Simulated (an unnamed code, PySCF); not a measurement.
# What r²SCAN and CCSD(T) cost for C5H9PSi

C5H9PSi (SMILES [SiH3]C1C=CPC=C1) has 16 atoms, and is taken here as neutral and with spin multiplicity 1. A run at the CCSD(T)/def2-SVP level (151 basis functions) took 29 s in the unnamed code, on 4 threads of an Arm Neoverse V1.

Neighbour distances include: C–P 1.83 Å, Si–C 1.93 Å, C–C 1.34 to 1.51 Å, P–H 1.44 Å. Single points, computed with the unnamed code. Each one ran with 4 threads of an Arm Neoverse V1.
- MP2 (def2-TZVPP, 365 functions; 15 frozen orbitals): 12 s; energy −825.37623 hartree, correlation energy −1.08060 hartree
- CCSD(T) (def2-SVP, 151 functions; 15 frozen orbitals): 29 s; energy −824.85937 hartree, correlation energy −0.99665 hartree

No cost ratio is given, since the runs differ in settings.

Another geometry was used too. Neighbour distances include: C–P 1.82 Å, Si–C 1.91 Å, C–C 1.34 to 1.50 Å, P–H 1.43 Å. TDDFT calculation with polarisability, computed with PySCF 2.14.0 (with in-house routines). Settings: def2-SVPD (220 functions); density fitting; continuum solvent, dimethylsulfoxide; CAM-B3LYP (6 singlets). Result: lowest singlet excitation 4.77 eV, HOMO–LUMO gap 8.09 eV.

Another geometry was used too. Neighbour distances include: C–P 1.81 Å, Si–C 1.93 Å, C–C 1.33 to 1.49 Å, P–H 1.41 Å. Single point, computed with the unnamed code. Settings: def2-SVP (151 functions); no search from other starts. r²SCAN-D4 took 2.5 s on 4 threads of an Arm Neoverse V1. Result: energy −826.23147 hartree.

The CCSD(T)/def2-SVP run was launched with `dft run input.yaml --threads 4 --pin off --max-ram 7830MiB --events-out events.jsonl --progress --plain --runs-dir runs`.

Each time is the wall time of a single run on a host shared with other jobs, which makes it rough. The unnamed code was a development build of December 2026, and later builds may differ in speed. Unless noted, its times include a search for a lower state from other starts. Results belong to these settings; their convergence is not shown here.
